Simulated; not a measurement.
# Cd13H30Se13 at 3 levels of theory: results, times and hardware

Cd13H30Se13 has 56 atoms, and is taken here with a charge of −1 and with spin multiplicity 2. A run at the PBE0-D4/def2-SVP level (969 basis functions) took 31 s, on one NVIDIA H100 GPU and 11 threads of an AMD EPYC 7R13 (Zen 3).

Neighbour distances: Cd–Cd 3.27 Å, Cd–Se 2.62 to 3.17 Å, Cd–H 1.67 to 2.02 Å, Se–H 1.47 to 1.48 Å. Single points, run with an electronic-structure code. Settings: def2-SVP (969 functions); unrestricted; no search from other starts; density fitting; core potential. Hardware for each run: one NVIDIA H100 GPU and 11 threads of an AMD EPYC 7R13 (Zen 3).

| Method | Energy (hartree) | Wall time | Notes |
| --- | --- | --- | --- |
| BLYP-D4 | −33415.30388 | 20 s | started from an earlier run |
| PBE-D4 | −33410.72017 | 18 s | started from an earlier run |
| PBE0-D4 | −33411.64893 | 31 s |  |

No ratio to PBE-D4 is drawn for PBE0-D4, since the runs differ in settings.

The PBE0-D4 run was launched with `dft run in.yaml --threads 11 --pin off --events-out ev --progress --plain --max-ram 174080MiB --backend cuda --devices 0, --max-vram 75GiB`.

Each time is the wall time of a single run on a host shared with other jobs, which makes it rough. The program was a development build of December 2026, and later builds may differ in speed. The results hold for the settings shown, and need not be converged.
